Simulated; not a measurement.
# The cost of calculations on Cs6Ti2Pb8I24

The system is a supercell of composition Cs6Ti2Pb8I24. A run at the HSE06 level (40 atoms, 1×1×1 shifted k mesh) needed 87 s, on one NVIDIA H100 GPU and 4 threads of an AMD EPYC 7R13 (Zen 3). Every run below took under five minutes.

Cell: 40 atoms, edges of 12.510 Å, angles of 90°, 48.95 Å³ per atom. Single point with forces, populations and analysis of states, computed with an electronic-structure code. Settings: plane waves to 420 eV with PAW; a 1×1×1 shifted k mesh; no spin polarisation; symmetry off. HSE06 took 87 s on one NVIDIA H100 GPU and 4 threads of an AMD EPYC 7R13 (Zen 3). Result: gap 0.94 eV, largest force 0.254 eV/Å.

Starting cell: 40 atoms, edges of 12.510 Å, angles of 90°, 48.95 Å³ per atom. Its atoms' positions may differ from those above. Relaxation of the atoms, run with an electronic-structure code. Further output: populations. Settings: plane waves to 420 eV with PAW; a 1×1×1 shifted k mesh; no spin polarisation; symmetry off. PBEsol took 3.4 min on one NVIDIA H100 GPU and 4 threads of an AMD EPYC 7R13 (Zen 3). Result: gap 0.11 eV.

The HSE06 run was launched with `dft run in.yaml --threads 4 --pin off --max-ram 61750MiB --runs-dir r --events-out ev --progress --plain --backend cuda --devices 0, --max-vram 37GiB`.

Times are wall-clock times, each measured once on a shared host, where other jobs can slow it. Other jobs may have used the GPU too. The program was a development build of December 2026, and later builds may differ in speed. Gaps lie between the cell's highest filled and lowest empty level on the k mesh. Some runs may not have reached the lowest state. The results hold for the settings shown, and need not be converged.
